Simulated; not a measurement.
# Timings for CuSbPH2: HF and r²SCAN

CuSbPH2 (SMILES [CuH-][P]=[SbH]) has 5 atoms, and is taken here with a charge of −1 and with spin multiplicity 1. A run at the r²SCAN-D4/def2-SVPD level (106 basis functions) needed 4.5 s, on 2 threads of an Arm Neoverse V1. Every run below took under ten seconds.

Neighbour distances: Sb–P 2.35 Å, Cu–P 2.29 Å, Sb–H 1.79 Å, Cu–H 1.55 Å. Single points, run with an electronic-structure code. Each one ran with 2 threads of an Arm Neoverse V1.
- r²SCAN-D4 (def2-SVPD, 106 functions; no search from other starts; core potential): 4.5 s; energy −2223.10496 hartree
- HF (STO-3G, 56 functions): 5.4 s; energy −8209.64505 hartree

No cost ratio is given, since the runs differ in settings.

The r²SCAN-D4/def2-SVPD run was launched with `dft run input.yaml --threads 2 --pin off --max-ram 4350MiB --events-out events.jsonl --progress --plain --runs-dir runs`.

Each time is the wall time of a single run on a shared host, where other jobs can slow it. The times of the program are those of a development build of December 2026. Unless noted, its times include a search for a lower state from other starts. The results hold for the settings shown, and need not be converged.
